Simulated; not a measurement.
# The cost of calculations on NaSiNH3Br

NaSiNH3Br has 7 atoms, and is taken here as neutral and with spin multiplicity 1. A run at the r²SCAN-D4/def2-SVP level (94 basis functions) finished in 3.6 s, on 1 thread of an Arm Neoverse V1. Every run below took under ten seconds.

Neighbour distances: Na–Br 2.50 Å, Si–N 1.61 Å, Si–H 1.45 to 1.49 Å, N–H 1.01 Å. No bond of normal length joins NaBr and SiNH3, which come within 3.35 Å. Single points, run with an electronic-structure code. Hardware for each run: 1 thread of an Arm Neoverse V1.
- r²SCAN-D4 (def2-SVP, 94 functions; no search from other starts): 3.6 s; energy −3081.92683 hartree
- HF (STO-3G, 44 functions): 0.30 s; energy −3045.55815 hartree

No cost ratio is given, since the runs differ in settings.

The r²SCAN-D4/def2-SVP run was launched with `dft run input.yaml --threads 1 --pin off --max-ram 2610MiB --events-out events.jsonl --progress --plain --runs-dir runs`.

Each time is the wall time of a single run on a shared host, where other jobs can slow it. The program was a development build of December 2026, and later builds may differ in speed. Unless noted, its times include a search for a lower state from other starts. The results hold for the settings shown, and need not be converged.
